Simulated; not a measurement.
# How long does PBE0 take for FeCl2?

FeCl2 has 3 atoms, and is taken here with a charge of +1 and with spin multiplicity 4, which need not be its ground state. A run at the PBE0-D4/def2-TZVP level (119 basis functions) finished in 17 s, on 4 threads of an Arm Neoverse V2. Every run below took under a minute.

Neighbour distances: Fe–Cl 2.12 Å. Single points, run with an electronic-structure code. Settings: def2-TZVP (119 functions); unrestricted; no search from other starts. Each run used 4 threads of an Arm Neoverse V2.

| Method | Energy (hartree) | Wall time | Notes |
| --- | --- | --- | --- |
| PBE-D4 | −2183.27590 | 8.0 s | started from an earlier run |
| r²SCAN-D4 | −2183.79852 | 15 s | started from an earlier run |
| PBE0-D4 | −2183.33928 | 17 s |  |

No ratio to PBE-D4 is drawn for r²SCAN-D4 or PBE0-D4, because of different settings or a start from an earlier run. ⟨S²⟩ of the unrestricted determinant reaches 4.44, against 3.75 for a pure spin state.

The PBE0-D4 run was launched with `dft run in.yaml --threads 4 --pin off --events-out ev --progress --plain --max-ram 3916MiB`.

Each time is the wall time of a single run on a shared host, where other jobs can slow it. The times of the program are those of a development build of December 2026. Results belong to these settings; their convergence is not shown here.
